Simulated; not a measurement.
# How long does r²SCAN take for Mg3CdO4?

The system is a crystal of composition Mg3CdO4. A run at the r²SCAN level (8 atoms, 10×6×6 k mesh) needed 21 s, on 4 threads of an Arm Neoverse V2, building on an earlier run.

Cell: 8 atoms, space group Pmmm, edges of 3.097, 4.430 and 6.277 Å, angles of 90°, 10.76 Å³ per atom. Single points, run with an electronic-structure code. Settings: no spin polarisation. Each run used 4 threads of an Arm Neoverse V2.

| Method | Basis | k mesh | Gap (eV) | Pressure (GPa) | Largest force (eV/Å) | Wall time | Notes |
| --- | --- | --- | --- | --- | --- | --- | --- |
| LDA | PAW, 420 eV | 10×6×6 | 1.68 | −10.2 | 0.128 | 34 s | also forces, stress, bands on a path, DOS, Bader charges, populations and fields on a grid |
| PBE | PAW, 420 eV | 6×4×4 | 1.78 | 0.0 | 0.001 | 1.8 s | also forces and stress |
| r²SCAN | PAW, 500 eV | 10×6×6 | 2.42 | – | – | 21 s | started from an earlier run; also bands on a path |

No ratio to PBE is drawn for r²SCAN, since the runs differ in settings.

The r²SCAN run was launched with `dft run input.yaml --threads 4 --pin off --max-ram 8192MiB --backend cpu --events-out ev --progress --plain --runs-dir out`.

Times are wall-clock times, each measured once on a host shared with other jobs, which makes it rough. The program was a development build of December 2026, and later builds may differ in speed. Gaps are read on the k mesh, which can miss the band edges. Results belong to these settings; their convergence is not shown here.
